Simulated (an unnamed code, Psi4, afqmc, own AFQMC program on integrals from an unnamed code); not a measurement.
# The cost of calculations on CAlFNO

CAlFNO has 5 atoms, and is taken here as neutral and with spin multiplicity 2.

Neighbour distances: Al–F 1.66 Å, Al–N 1.78 Å, C–O 1.17 Å, C–N 1.20 Å. Single points, computed with the unnamed code. Settings: unrestricted.

| Method | Basis | Energy (hartree) | Correlation energy (hartree) | Wall time | Hardware | Notes |
| --- | --- | --- | --- | --- | --- | --- |
| PBE | def2-TZVP (161 functions) | −510.16520 | – | 3.5 s | 1 thread, AMD EPYC 7R13 (Zen 3) |  |
| r²SCAN | def2-TZVP (161 functions) | −510.42621 | – | 8.0 s | 1 thread, AMD EPYC 7R13 (Zen 3) |  |
| B3LYP | def2-TZVP (161 functions) | −510.59527 | – | 5.5 s | 1 thread, AMD EPYC 7R13 (Zen 3) |  |
| PBE0 | def2-TZVP (161 functions) | −510.17670 | – | 4.4 s | 1 thread, AMD EPYC 7R13 (Zen 3) |  |
| ωB97M-V | def2-TZVP (161 functions) | −510.49021 | – | 15 s | 1 thread, AMD EPYC 7R13 (Zen 3) |  |
| B2PLYP | def2-TZVP (161 functions) | −510.29519 | – | 8.0 s | 1 thread, AMD EPYC 7R13 (Zen 3) | 9 frozen orbitals |
| CCSD(T) | def2-TZVPP (166 functions) | −509.67114 | −0.89300 | 3.0 s | 1 × NVIDIA H100 + 1 thread, AMD EPYC 7R13 (Zen 3) | 9 frozen orbitals |
| CCSD(T) | def2-QZVPP (298 functions) | −509.75770 | −0.96005 | 10 s | 1 × NVIDIA H100 + 1 thread, AMD EPYC 7R13 (Zen 3) | 9 frozen orbitals |

No ratio to PBE/def2-TZVP is drawn for the higher levels, because of different hardware or settings or searches for a lower state.

The geometry is the same as above. Single point, run with afqmc (an in-house AFQMC program). Settings: def2-TZVP (161 functions); unrestricted; 25 correlated electrons; integrals made beforehand; AFQMC/CISD (phaseless, with the CISD trial state; statistical error 0.73 millihartree). Result: energy −509.67314 hartree.

Neighbour distances at the start: Al–F 1.80 Å, Al–N 1.89 Å, C–O 1.27 Å, C–N 1.27 Å. Geometry optimisation, computed with the unnamed code. Settings: def2-SVP (74 functions); unrestricted. PBE0 took 14 s on one NVIDIA H100 GPU and 1 thread of an AMD EPYC 7R13 (Zen 3). Result: energy −509.76756 hartree, dipole 2.07 D.

Another geometry was used too. Neighbour distances: Al–F 1.63 Å, Al–N 1.74 Å, C–O 1.16 Å, C–N 1.20 Å. Single point, run with Psi4 1.11. Settings: def2-TZVP (161 functions); unrestricted; density fitting; density fitting for correlation; MP2 (9 frozen orbitals). Result: energy −509.63667 hartree, correlation energy −0.85714 hartree.

The AFQMC/CISD/def2-TZVP run was launched with `afqmc ham --method phaseless --trial cisd --walkers 300 --populations 10 --least-time 60 --time-step 0.005 --steps-per-block 50 --equilibration-blocks 28 --max-blocks 4000 --target-error 0.0003 --factor-cut 1e-05 --start spin_pure --seed 8195 --release-times 0.21,0.42,0.63,0.9 --release-step 0.03 --release-every 5 --taylor-order 6`.

Times are wall-clock times, each measured once on a host shared with other jobs, which makes it rough. Other jobs may have used the GPU too. The unnamed code was a development build of December 2026, and later builds may differ in speed. Unless noted, its times include a search for a lower state from other starts. The results hold for the settings shown, and need not be converged.
